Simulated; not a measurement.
What LDA and CCSD(T) cost for CH6O3STi

CH6O3STi (SMILES C[S][Ti]([OH])([OH])[OH]) has 12 atoms, and is taken here as neutral and with spin multiplicity 1. A run at the CCSD(T)/def2-SVP level (135 basis functions) needed 28 s, on 4 threads of an Arm Neoverse V1.

Neighbour distances include: Ti–S 2.30 Å, Ti–O 1.78 to 1.80 Å, C–S 1.82 Å, O–H 0.96 Å. Single points, computed with an electronic-structure code. Each run used 4 threads of an Arm Neoverse V1.

Method     Basis                       Energy (hartree)  Correlation energy (hartree)  HOMO–LUMO gap (eV)  Dipole (D)  Wall time  Notes
LDA        def2-TZVPP (314 functions)  −1510.01818       –                             2.73                –           2.6 s
revPBE-D4  def2-TZVPP (314 functions)  −1515.18091       –                             2.85                –           4.3 s
B97M-V     def2-TZVPP (314 functions)  −1515.01689       –                             3.27                –           18 s
r²SCAN-D4  def2-TZVPP (314 functions)  −1515.22326       –                             3.18                2.50        9.5 s      also forces
BHLYP-D4   def2-TZVPP (314 functions)  −1515.21585       –                             7.25                –           7.5 s
HSE06-D4   def2-TZVPP (314 functions)  −1514.74138       –                             4.24                –           7.5 s
PBE0-D4    def2-TZVPP (314 functions)  −1514.76991       –                             5.02                –           7.0 s
PBE-QIDH   def2-TZVPP (314 functions)  −1514.52440       –                             –                   –           13 s       14 frozen orbitals
MP2        def2-TZVPP (314 functions)  −1513.73023       −1.52189                      –                   –           8.0 s      14 frozen orbitals
RPA@PBE    def2-TZVPP (314 functions)  −1514.45517       −2.37798                      –                   –           15 s       14 frozen orbitals
CCSD(T)    def2-SVP (135 functions)    −1512.84905       −1.23975                      –                   –           28 s       14 frozen orbitals

On like hardware and at like settings, PBE-QIDH/def2-TZVPP took about 5.1 times as long as LDA/def2-TZVPP, MP2/def2-TZVPP about 3.1 times and RPA@PBE/def2-TZVPP about 5.7 times. No ratio to LDA/def2-TZVPP is drawn for r²SCAN-D4/def2-TZVPP or CCSD(T)/def2-SVP, since the runs differ in settings.

The CCSD(T)/def2-SVP run was launched with:
    dft run in.yaml --threads 4 --pin off --events-out ev --progress --plain --max-ram 11315MiB

Each time is the wall time of a single run on a shared host, where other jobs can slow it. The program was a development build of December 2026, and later builds may differ in speed. Unless noted, its times include a search for a lower state from other starts. Results belong to these settings; their convergence is not shown here.
